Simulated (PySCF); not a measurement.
# Timings for CH3N2Sm: revPBE, PBE0 and more

CH3N2Sm has 7 atoms, and is taken here with a charge of +1 and with spin multiplicity 1. A run at the PBE0 level (88 basis functions) finished in 3.5 s in PySCF, on 2 threads of an Arm Neoverse V2, building on an earlier run. Every run below took under ten seconds.

Neighbour distances include: Sm–N 2.40 Å, Sm–C 2.79 Å, C–N 1.34 Å, N–H 1.02 Å. Single points with forces, run with PySCF 2.14.0. Settings: Sm lcecp-0-SVP with ECP52, N def2-SVP, C def2-SVP, H def2-SVP (88 functions); density fitting; 6 f electrons in the core, outside the multiplicity; started from an earlier run. Each run used 2 threads of an Arm Neoverse V2.

| Method | Energy (hartree) | HOMO–LUMO gap (eV) | Wall time |
| --- | --- | --- | --- |
| revPBE | −178.00999 | 2.99 | 4.0 s |
| M06-L | −178.00597 | 3.81 | 5.8 s |
| CAM-B3LYP | −177.90706 | 6.63 | 4.5 s |
| PBE0 | −177.83638 | 4.80 | 3.5 s |

No ratio to revPBE is drawn for M06-L, CAM-B3LYP or PBE0, because of a start from an earlier run.

The PBE0 run was launched with `OMP_NUM_THREADS=2 python run.py`.

Each time is the wall time of a single run on a shared host, where other jobs can slow it. The results hold for the settings shown, and need not be converged.
